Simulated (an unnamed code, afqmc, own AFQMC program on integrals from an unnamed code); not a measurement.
# BHO at 20 levels of theory: results, times and hardware

BHO has 3 atoms, and is taken here as neutral and with spin multiplicity 1. A run at the AFQMC/HF/cc-pVQZ level (140 basis functions) finished in afqmc, on one NVIDIA H100 GPU and 2 threads of an AMD EPYC 7R13 (Zen 3), building on an earlier run.

Neighbour distances: B–O 1.27 Å, O–H 0.95 Å. The geometry need not be a minimum. Single points, computed with the unnamed code.

| Method | Basis | Energy (hartree) | Correlation energy (hartree) | HOMO–LUMO gap (eV) | Dipole (D) | Wall time | Hardware | Notes |
| --- | --- | --- | --- | --- | --- | --- | --- | --- |
| PBE | 6-31G (20 functions) | −100.46798 | – | 4.72 | – | 0.15 s | 1 thread, Intel Xeon Platinum 8488C (Sapphire Rapids) |  |
| B97M-V | 6-31G (20 functions) | −100.57780 | – | – | – | 0.42 s | 1 thread, Intel Xeon Platinum 8488C (Sapphire Rapids) |  |
| r²SCAN | 6-31G (20 functions) | −100.53268 | – | – | – | 0.45 s | 1 thread, AMD EPYC 7B13 (Zen 3) |  |
| HF | def2-SVPD (51 functions) | −100.02253 | – | 11.45 | 3.94 | 0.42 s | 1 thread, Intel Xeon Platinum 8488C (Sapphire Rapids) | also forces |
| B3LYP | 6-31G (20 functions) | −100.59606 | – | – | – | 0.18 s | 1 thread, Intel Xeon Platinum 8488C (Sapphire Rapids) |  |
| r²SCAN0 | 6-31G (20 functions) | −100.51938 | – | – | – | 0.33 s | 1 thread, Intel Xeon Platinum 8488C (Sapphire Rapids) |  |
| ωB97M-V | 6-31G (20 functions) | −100.56168 | – | 11.68 | – | 0.66 s | 1 thread, AMD EPYC 7B13 (Zen 3) |  |
| B2PLYP | 6-31G (20 functions) | −100.47129 | – | – | – | 0.21 s | 1 thread, Intel Xeon Platinum 8488C (Sapphire Rapids) | 2 frozen orbitals |
| MP2 | 6-31G (20 functions) | −100.21910 | −0.16520 | – | – | 0.12 s | 1 thread, Intel Xeon Platinum 8488C (Sapphire Rapids) | no frozen orbitals |
| RPA@PBE | 6-31G (20 functions) | −100.30833 | −0.27009 | – | – | 0.21 s | 1 thread, Intel Xeon Platinum 8488C (Sapphire Rapids) | 2 frozen orbitals |
| MRCISD+Q(8,6) | 6-31G (20 functions) | −100.23061 | – | – | – | 0.60 s | 1 thread, Intel Xeon Platinum 8488C (Sapphire Rapids) | frozen core |
| SC-NEVPT2(2,2) | 6-31G (20 functions) | −100.21915 | – | – | – | 0.18 s | 1 thread, Intel Xeon Platinum 8488C (Sapphire Rapids) | frozen core |
| CCSD(T) | 6-31G (20 functions) | −100.23570 | −0.18179 | – | – | 0.18 s | 1 thread, AMD EPYC 7B13 (Zen 3) | 2 frozen orbitals |
| CCSD(T) | def2-TZVPP (76 functions) | −100.47880 | −0.33898 | – | – | 1.3 s | 1 × NVIDIA H100 + 1 thread, AMD EPYC 7R13 (Zen 3) | 2 frozen orbitals |
| CCSD(T) | def2-QZVPP (144 functions) | −100.50669 | −0.36204 | – | – | 9.5 s | 1 thread, Arm Neoverse V1 | 2 frozen orbitals |
| BCCD(T) | 6-31G (20 functions) | −100.23590 | −0.18200 | – | – | 0.18 s | 1 thread, Intel Xeon Platinum 8488C (Sapphire Rapids) | 2 frozen orbitals |
| CCSDT | cc-pVDZ (33 functions) | −100.37651 | −0.27628 | – | – | 1.5 s | 1 thread, Arm Neoverse V1 | 2 frozen orbitals |
| CCSDT(Q) | 6-31G (20 functions) | −100.23668 | −0.18277 | – | – | 0.51 s | 1 thread, Intel Xeon Platinum 8488C (Sapphire Rapids) | 2 frozen orbitals |
| CCSDTQ | 6-31G (20 functions) | −100.23664 | −0.18273 | – | – | 4.5 s | 1 thread, Intel Xeon Platinum 8488C (Sapphire Rapids) | 2 frozen orbitals |
| full CI | 6-31G (20 functions) | −100.23663 | – | – | – | 70 s | 1 thread, Intel Xeon Platinum 8488C (Sapphire Rapids) | 2 frozen orbitals |

At the same numerical settings on the same kind of machine, full CI/6-31G took about 15 times as long as CCSDTQ/6-31G. CCSDTQ/6-31G lies 0.94 millihartree below CCSD(T)/6-31G.

The geometry is the same as above. Single points, run with afqmc (an in-house AFQMC program). Settings: 10 correlated electrons; integrals made beforehand.

| Method | Basis | Energy (hartree) | Hardware | Notes |
| --- | --- | --- | --- | --- |
| AFQMC/HF | cc-pVDZ (33 functions) | −100.37866 | 1 thread, Arm Neoverse V2 | phaseless, with the HF trial state; statistical error 1.35 millihartree |
| AFQMC/HF | cc-pVQZ (140 functions) | −100.50713 | 1 × NVIDIA H100 + 2 threads, AMD EPYC 7R13 (Zen 3) | phaseless, with the HF trial state; statistical error 1.52 millihartree |

Neighbour distances at the start: B–O 1.30 Å, O–H 0.95 Å. Geometry optimisation, computed with the unnamed code. Settings: def2-SVP (33 functions). PBE0 took 9.5 s on one NVIDIA H100 GPU and 1 thread of an AMD EPYC 7R13 (Zen 3). Result: energy −100.43430 hartree, dipole 3.35 D.

The AFQMC/HF/cc-pVQZ run was launched with `afqmc ham --method phaseless --trial hf --walkers 400 --populations 10 --least-time 40 --time-step 0.005 --steps-per-block 20 --equilibration-blocks 112 --max-blocks 4000 --target-error 0.0009500000000000001 --factor-cut 1e-05 --seed 6682 --taylor-order 6`.

Each time is the wall time of a single run on a host shared with other jobs, which makes it rough. Other jobs may have used the GPU too. The unnamed code was a development build of December 2026, and later builds may differ in speed. Unless noted, its times include a search for a lower state from other starts. Results belong to these settings; their convergence is not shown here.
